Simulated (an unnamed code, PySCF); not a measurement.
PNH at 14 levels of theory: results, times and hardware

PNH has 3 atoms, and is taken here with a charge of +1 and with spin multiplicity 1. A run at the CCSDT(Q)/cc-pVTZ level (78 basis functions) finished in 14 s in the unnamed code, on one NVIDIA H100 GPU and 2 threads of an AMD EPYC 7R13 (Zen 3).

Neighbour distances: P–N 1.54 Å, N–H 1.02 Å. Single points, computed with the unnamed code.

Method    Basis                       Energy (hartree)  Correlation energy (hartree)  Wall time  Hardware                                            Notes
PBE       cc-pVTZ (78 functions)      −396.16922        –                             0.81 s     1 thread, AMD EPYC 7R13 (Zen 3)                     unrestricted
r²SCAN    cc-pVTZ (78 functions)      −396.32505        –                             2.2 s      1 thread, AMD EPYC 7R13 (Zen 3)                     unrestricted; also forces
HF        cc-pVTZ (78 functions)      −395.47307        –                             2.2 s      1 thread, AMD EPYC 7R13 (Zen 3)                     unrestricted
B3LYP     cc-pVTZ (78 functions)      −396.40406        –                             1.1 s      1 thread, AMD EPYC 7R13 (Zen 3)                     unrestricted
r²SCANh   cc-pVTZ (78 functions)      −396.31630        –                             2.1 s      1 thread, AMD EPYC 7R13 (Zen 3)                     unrestricted
ωB97M-V   cc-pVTZ (78 functions)      −396.35337        –                             3.5 s      1 thread, AMD EPYC 7R13 (Zen 3)                     unrestricted; also forces
B2PLYP    cc-pVTZ (78 functions)      −396.23240        –                             4.9 s      1 thread, AMD EPYC 7R13 (Zen 3)                     6 frozen orbitals; unrestricted
RPA@PBE   cc-pVTZ (78 functions)      −395.98365        −0.54140                      1.4 s      1 thread, AMD EPYC 7R13 (Zen 3)                     6 frozen orbitals; unrestricted
CCSD(T)   cc-pVTZ (78 functions)      −395.83417        −0.36777                      3.7 s      1 thread, AMD EPYC 7R13 (Zen 3)                     6 frozen orbitals; also forces
CCSD(T)   def2-QZVPP (157 functions)  −395.86369        −0.38601                      8.0 s      1 thread, Intel Xeon 6975P-C (Granite Rapids)       6 frozen orbitals
CCSDT(Q)  cc-pVTZ (78 functions)      −395.83690        −0.37050                      14 s       1 × NVIDIA H100 + 2 threads, AMD EPYC 7R13 (Zen 3)  6 frozen orbitals
CCSDTQ    6-31G (24 functions)        −395.54574        −0.21862                      8.5 s      1 thread, AMD EPYC 7R13 (Zen 3)                     6 frozen orbitals
full CI   6-31G (24 functions)        −395.54602        –                             9.0 s      1 × NVIDIA H100 + 2 threads, AMD EPYC 7R13 (Zen 3)  6 frozen orbitals

No ratio to PBE/cc-pVTZ is drawn for the higher levels, because of different hardware or settings or searches for a lower state. ⟨S²⟩ of the unrestricted determinant reaches 0.55, against 0.00 for a pure spin state. CCSDT(Q)/cc-pVTZ lies 2.73 millihartree below CCSD(T)/cc-pVTZ.

Another geometry was used too. Neighbour distances: P–N 1.46 Å, N–H 1.02 Å. Single points, computed with PySCF 2.14.0 (with in-house routines).

Method            Basis                           Energy (hartree)  Correlation energy (hartree)  HOMO–LUMO gap (eV)  Hardware                         Notes
HF                aug-cc-pVTZ (119 functions)     −395.50142        –                             14.55               1 thread, Arm Neoverse V2        density fitting
CAM-B3LYP-D3(BJ)  6-311++G(2d,2p) (72 functions)  −396.38878        –                             10.51               1 thread, AMD EPYC 9R45 (Zen 5)  density fitting
MP2               aug-cc-pVTZ (119 functions)     −395.83638        −0.33491                      –                   1 thread, Arm Neoverse V2        6 frozen orbitals
CCSD(T)           aug-cc-pVTZ (119 functions)     −395.86392        −0.36245                      –                   1 thread, Arm Neoverse V2        6 frozen orbitals

No ratio to HF/aug-cc-pVTZ is drawn for CAM-B3LYP-D3(BJ)/6-311++G(2d,2p), MP2/aug-cc-pVTZ or CCSD(T)/aug-cc-pVTZ, since the runs differ in hardware or settings. MP2/aug-cc-pVTZ gives 92 % of the correlation energy of CCSD(T)/aug-cc-pVTZ.

The CCSDT(Q)/cc-pVTZ run was launched with:
    dft run in.yaml --threads 2 --pin off --events-out ev --progress --plain --max-ram 24576MiB --backend cuda --devices 0, --max-vram 18GiB

Each time is the wall time of a single run on a shared host, where other jobs can slow it. Other jobs may have used the GPU too. The times of the unnamed code are those of a development build of December 2026. Unless noted, its times include a search for a lower state from other starts. The results hold for the settings shown, and need not be converged.
